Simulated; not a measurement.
# Timings for C2H7ClOSi: LDA, CCSD(T) and more

C2H7ClOSi (SMILES CC(O)([SiH3])Cl) has 12 atoms, and is taken here as neutral and with spin multiplicity 1. A run at the CCSD(T)/def2-TZVPP level (275 basis functions) finished in 4.7 min, on 4 threads of an Arm Neoverse V1. Every run below took under five minutes.

Neighbour distances include: C–Cl 1.85 Å, Si–C 1.91 Å, C–O 1.39 Å, C–C 1.51 Å. Single points, run with an electronic-structure code. Each one ran with 4 threads of an Arm Neoverse V1.

| Method | Basis | Energy (hartree) | Correlation energy (hartree) | HOMO–LUMO gap (eV) | Dipole (D) | Wall time | Notes |
| --- | --- | --- | --- | --- | --- | --- | --- |
| LDA | def2-TZVPP (275 functions) | −901.47618 | – | 5.38 | – | 1.8 s |  |
| revPBE-D4 | def2-TZVPP (275 functions) | −905.25685 | – | 5.53 | – | 2.8 s |  |
| B97M-V | def2-TZVPP (275 functions) | −905.20546 | – | 6.08 | – | 13 s |  |
| r²SCAN-D4 | def2-TZVPP (275 functions) | −905.28084 | – | 6.07 | 1.49 | 7.0 s | also forces |
| CAM-B3LYP-D4 | def2-TZVPP (275 functions) | −905.37880 | – | 10.14 | – | 5.5 s |  |
| HSE06-D4 | def2-TZVPP (275 functions) | −904.95402 | – | 6.98 | – | 8.0 s |  |
| PBE0-D4 | def2-TZVPP (275 functions) | −904.97735 | – | 7.76 | – | 4.6 s |  |
| PBE-QIDH | def2-TZVPP (275 functions) | −904.78025 | – | – | – | 11 s | 13 frozen orbitals |
| MP2 | def2-QZVPP (521 functions) | −904.19025 | −0.97926 | – | – | 52 s | 13 frozen orbitals |
| RPA@PBE | def2-TZVPP (275 functions) | −904.63443 | −1.51728 | – | – | 7.5 s | 13 frozen orbitals |
| CCSD(T) | def2-TZVPP (275 functions) | −904.18362 | −1.00164 | – | – | 4.7 min | 13 frozen orbitals |

At the same numerical settings on the same kind of machine, PBE-QIDH/def2-TZVPP took about 6.1 times as long as LDA/def2-TZVPP, RPA@PBE/def2-TZVPP about 4.2 times and CCSD(T)/def2-TZVPP about 160 times. No ratio to LDA/def2-TZVPP is drawn for r²SCAN-D4/def2-TZVPP or MP2/def2-QZVPP, since the runs differ in settings.

The CCSD(T)/def2-TZVPP run was launched with `dft run in.yaml --threads 4 --pin off --events-out ev --progress --plain --max-ram 10444MiB`.

Times are wall-clock times, each measured once on a host shared with other jobs, which makes it rough. The program was a development build of December 2026, and later builds may differ in speed. Unless noted, its times include a search for a lower state from other starts. Results belong to these settings; their convergence is not shown here.
